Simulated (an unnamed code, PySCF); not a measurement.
# What LDA and PBE0 cost for C3H11PSSi

C3H11PSSi (SMILES CSCP(C)[SiH3]) has 17 atoms, and is taken here as neutral and with spin multiplicity 1. An NMR calculation at the PBE0/pcSseg-1 level (178 basis functions) needed 29 s in PySCF, on 1 thread of an Arm Neoverse V2.

Neighbour distances include: Si–P 2.25 Å, C–S 1.81 Å, C–P 1.85 to 1.87 Å, Si–H 1.46 to 1.47 Å. NMR calculations, run with PySCF 2.14.0 (with in-house routines). Settings: density fitting. Each one ran with 1 thread of an Arm Neoverse V2.
- LDA (pcSseg-1, 178 functions): 21 s; mean C shielding 156.8 ppm, mean H shielding 28.66 ppm, HOMO–LUMO gap 4.45 eV
- PBE0 (pcSseg-1, 178 functions; also field gradients and fields on a grid): 29 s; mean C shielding 163.5 ppm, mean H shielding 29.24 ppm, HOMO–LUMO gap 6.61 eV
- mPW1PW91 (IGLO-II, 237 functions; also field gradients): 51 s; mean C shielding 165.5 ppm, mean H shielding 29.56 ppm, HOMO–LUMO gap 6.61 eV

No ratio to LDA/pcSseg-1 is drawn for PBE0/pcSseg-1 or mPW1PW91/IGLO-II, since the runs differ in settings.

Another geometry was used too. Neighbour distances include: Si–P 2.24 Å, C–S 1.81 to 1.82 Å, C–P 1.85 to 1.86 Å, Si–H 1.46 to 1.47 Å. Single point, run with the unnamed code. Settings: def2-SVP (151 functions); no search from other starts. r²SCAN-D4 result: energy −1149.40530 hartree.

The r²SCAN-D4/def2-SVP run was launched with `dft run input.yaml --threads 4 --pin off --max-ram 7830MiB --events-out events.jsonl --progress --plain --runs-dir runs`.

Times are wall-clock times, each measured once on a host shared with other jobs, which makes it rough. The unnamed code was a development build of December 2026. The results hold for the settings shown, and need not be converged.
